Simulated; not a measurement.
# GaGeSiHO: results and run times by method

GaGeSiHO (SMILES [Ga][O][Si][Ge].[H]) has 5 atoms, and is taken here as neutral and with spin multiplicity 3, which need not be its ground state. A run at the r²SCAN-D4/def2-SVP level (101 basis functions) took 3.6 s, on 1 thread of an Intel Xeon 6975P-C (Granite Rapids). Every run below took under a minute.

Neighbour distances: Ge–Si 2.25 Å, Ga–O 2.14 Å, Si–O 1.55 Å. No bond of normal length joins GaGeSiO and H, which come within 2.25 Å. Single points, run with an electronic-structure code. Settings: unrestricted. Each run used 1 thread of an Intel Xeon 6975P-C (Granite Rapids).

| Method | Basis | Energy (hartree) | Wall time | Notes |
| --- | --- | --- | --- | --- |
| r²SCAN-D4 | def2-SVP (101 functions) | −4366.39579 | 3.6 s | no search from other starts |
| HF | STO-3G (51 functions) | −4312.56117 | 15 s |  |

No ratio is drawn from the two times, since the runs differ in settings. ⟨S²⟩ of the unrestricted determinant reaches 3.34, against 2.00 for a pure spin state.

The r²SCAN-D4/def2-SVP run was launched with `dft run input.yaml --threads 1 --pin off --max-ram 2610MiB --events-out events.jsonl --progress --plain --runs-dir runs`.

Each time is the wall time of a single run on a host shared with other jobs, which makes it rough. The program was a development build of December 2026, and later builds may differ in speed. Unless noted, its times include a search for a lower state from other starts. The results hold for the settings shown, and need not be converged.
